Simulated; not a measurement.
# How long does r²SCAN take for CH3BSi?

CH3BSi has 6 atoms, and is taken here with a charge of +1 and with spin multiplicity 2. A run at the r²SCAN-D4/def2-SVP level (61 basis functions) needed 3.6 s, on 1 thread of an Arm Neoverse V1. Every run below took under ten seconds.

Neighbour distances: B–Si 1.96 Å, B–C 1.45 Å, C–H 1.08 Å, B–H 1.17 Å. Single points, computed with an electronic-structure code. Settings: unrestricted. Hardware for each run: 1 thread of an Arm Neoverse V1.
- r²SCAN-D4 (def2-SVP, 61 functions; no search from other starts): 3.6 s; energy −353.60056 hartree
- HF (STO-3G, 22 functions): 0.34 s; energy −348.82641 hartree

No ratio is drawn from the two times, since the runs differ in settings. ⟨S²⟩ of the unrestricted determinant reaches 1.10, against 0.75 for a pure spin state.

The r²SCAN-D4/def2-SVP run was launched with `dft run input.yaml --threads 1 --pin off --max-ram 2610MiB --events-out events.jsonl --progress --plain --runs-dir runs`.

Each time is the wall time of a single run on a shared host, where other jobs can slow it. The times of the program are those of a development build of December 2026. Unless noted, its times include a search for a lower state from other starts. The results hold for the settings shown, and need not be converged.
